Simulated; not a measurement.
# C5H9Br at 4 levels of theory: results, times and hardware

C5H9Br (SMILES CC1(Br)CCC1) has 15 atoms, and is taken here as neutral and with spin multiplicity 1. A run at the CCSD(T)/def2-SVP level (147 basis functions) needed 74 s, on 2 threads of an Intel Xeon Platinum 8259CL (Cascade Lake).

Neighbour distances: C–Br 2.00 Å, C–C 1.52 to 1.55 Å, C–H 1.10 Å. Single points, computed with an electronic-structure code. Each run used 2 threads of an Intel Xeon Platinum 8259CL (Cascade Lake).
- PBE0 (def2-SVPD, 213 functions; also forces): 17 s; energy −2769.11651 hartree, HOMO–LUMO gap 7.42 eV, dipole 2.56 D
- MP2 (def2-TZVPP, 329 functions; 14 frozen orbitals): 31 s; energy −2768.17964 hartree, correlation energy −1.13777 hartree
- CCSD(T) (def2-SVP, 147 functions; 14 frozen orbitals): 74 s; energy −2767.54449 hartree, correlation energy −1.02830 hartree

No ratio to PBE0/def2-SVPD is drawn for MP2/def2-TZVPP or CCSD(T)/def2-SVP, since the runs differ in settings.

Another geometry was used too. Neighbour distances: C–Br 1.98 Å, C–C 1.51 to 1.54 Å, C–H 1.09 Å. Single point, computed with an electronic-structure code. Settings: def2-SVP (147 functions); no search from other starts. r²SCAN-D4 took 3.6 s on 2 threads of an Intel Xeon Platinum 8259CL (Cascade Lake). Result: energy −2769.50124 hartree, HOMO–LUMO gap 5.82 eV.

The CCSD(T)/def2-SVP run was launched with `dft run input.yaml --threads 2 --pin off --max-ram 5220MiB --events-out events.jsonl --progress --plain --runs-dir runs`.

Each time is the wall time of a single run on a host shared with other jobs, which makes it rough. The times of the program are those of a development build of December 2026. Unless noted, its times include a search for a lower state from other starts. The results hold for the settings shown, and need not be converged.
